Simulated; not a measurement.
# The cost of calculations on GaSiPH2F2

GaSiPH2F2 (SMILES FP[SiH-][Ga+][F]) has 7 atoms, and is taken here as neutral and with spin multiplicity 1. A run at the r²SCAN-D4/def2-SVP level (106 basis functions) needed 1.6 s, on 2 threads of an Intel Xeon 6975P-C (Granite Rapids). Every run below took under ten seconds.

Neighbour distances include: Ga–Si 2.61 Å, Ga–F 1.80 Å, Si–P 2.29 Å, P–F 1.69 Å. Single points, computed with an electronic-structure code. Hardware for each run: 2 threads of an Intel Xeon 6975P-C (Granite Rapids).

| Method | Basis | Energy (hartree) | HOMO–LUMO gap (eV) | Wall time | Notes |
| --- | --- | --- | --- | --- | --- |
| r²SCAN-D4 | def2-SVP (106 functions) | −2755.85626 | 1.81 | 1.6 s | no search from other starts |
| HF | STO-3G (48 functions) | −2720.53266 | – | 0.46 s |  |

No ratio is drawn from the two times, since the runs differ in settings.

The r²SCAN-D4/def2-SVP run was launched with `dft run input.yaml --threads 2 --pin off --max-ram 4350MiB --events-out events.jsonl --progress --plain --runs-dir runs`.

Times are wall-clock times, each measured once on a host shared with other jobs, which makes it rough. The program was a development build of December 2026, and later builds may differ in speed. Unless noted, its times include a search for a lower state from other starts. The results hold for the settings shown, and need not be converged.
